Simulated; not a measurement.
# The cost of calculations on C7H14

C7H14 (SMILES C=C(CC)C(C)C) has 21 atoms, and is taken here as neutral and with spin multiplicity 1. A run at the CCSD(T)/def2-TZVPP level (413 basis functions) took 41 s, on one NVIDIA H100 GPU and 2 threads of an AMD EPYC 7R13 (Zen 3).

Neighbour distances: C–C 1.33 to 1.53 Å, C–H 1.08 to 1.10 Å. Single points, computed with an electronic-structure code. Hardware for each run: one NVIDIA H100 GPU and 2 threads of an AMD EPYC 7R13 (Zen 3).

| Method | Basis | Energy (hartree) | Correlation energy (hartree) | HOMO–LUMO gap (eV) | Dipole (D) | Wall time | Notes |
| --- | --- | --- | --- | --- | --- | --- | --- |
| LDA | def2-TZVPP (413 functions) | −272.63864 | – | 5.34 | – | 3.8 s |  |
| BLYP-D4 | def2-TZVPP (413 functions) | −275.12954 | – | 5.36 | – | 3.6 s |  |
| B97M-V | def2-TZVPP (413 functions) | −275.27422 | – | 5.89 | – | 4.5 s |  |
| r²SCAN-D4 | def2-TZVPP (413 functions) | −275.08864 | – | 5.82 | 0.61 | 3.3 s | also forces |
| HSE06-D4 | def2-TZVPP (413 functions) | −274.91132 | – | 6.73 | – | 4.8 s |  |
| PBE0-D4 | def2-TZVPP (413 functions) | −274.93021 | – | 7.51 | – | 4.4 s |  |
| ωB97X-V | def2-TZVPP (413 functions) | −275.18664 | – | 12.02 | – | 6.5 s |  |
| PBE-QIDH | def2-TZVPP (413 functions) | −274.88139 | – | – | – | 8.0 s | 7 frozen orbitals |
| MP2 | def2-QZVPP (819 functions) | −274.61234 | −1.28765 | – | – | 11 s | 7 frozen orbitals |
| RPA@PBE | def2-TZVPP (413 functions) | −275.28420 | −2.03685 | – | – | 8.5 s | 7 frozen orbitals |
| CCSD(T) | def2-TZVPP (413 functions) | −274.65006 | −1.33809 | – | – | 41 s | 7 frozen orbitals |

No ratio to LDA/def2-TZVPP is drawn for the higher levels, because of different settings or a GPU on a shared host.

The CCSD(T)/def2-TZVPP run was launched with `dft run in.yaml --threads 2 --pin off --events-out ev --progress --plain --max-ram 32768MiB --backend cuda --devices 0, --max-vram 18GiB`.

Each time is the wall time of a single run on a shared host, where other jobs can slow it. Other jobs may have used the GPU too. The times of the program are those of a development build of December 2026. Unless noted, its times include a search for a lower state from other starts. Results belong to these settings; their convergence is not shown here.
